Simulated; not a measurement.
# How long does RPA@PBE take for TiO2Cl2?

TiO2Cl2 has 5 atoms, and is taken here as neutral and with spin multiplicity 3, which need not be its ground state. A run at the RPA@PBE/def2-SVP level (95 basis functions) needed 51 s, on 1 thread of an AMD EPYC 7R13 (Zen 3).

Neighbour distances: Ti–Cl 2.37 Å, Ti–O 1.85 Å. Single points, computed with an electronic-structure code. Settings: def2-SVP (95 functions); unrestricted. Each run used 1 thread of an AMD EPYC 7R13 (Zen 3).

| Method | Energy (hartree) | Correlation energy (hartree) | Dipole (D) | Wall time | Notes |
| --- | --- | --- | --- | --- | --- |
| PBE | −1919.11063 | – | – | 66 s |  |
| r²SCAN | −1919.68939 | – | 1.23 | 2.1 min | also forces |
| HF | −1916.65111 | – | – | 1.9 min |  |
| B3LYP | −1919.86196 | – | – | 57 s |  |
| ωB97M-V | −1919.65359 | – | 1.51 | 3.1 min | also forces |
| ωB97X-V | −1919.47502 | – | – | 2.5 min |  |
| B2PLYP | −1919.11922 | – | – | 3.4 min | 21 frozen orbitals |
| RPA@PBE | −1917.72948 | −1.30223 | – | 51 s | 21 frozen orbitals |

No ratio to PBE is drawn for the higher levels, because of different settings or searches for a lower state. ⟨S²⟩ of the unrestricted determinant reaches 2.93, against 2.00 for a pure spin state.

The RPA@PBE run was launched with `dft run in.yaml --threads 1 --pin off --events-out ev --progress --plain --max-ram 4096MiB --backend cpu`.

Times are wall-clock times, each measured once on a shared host, where other jobs can slow it. The times of the program are those of a development build of December 2026. Unless noted, its times include a search for a lower state from other starts. The results hold for the settings shown, and need not be converged.
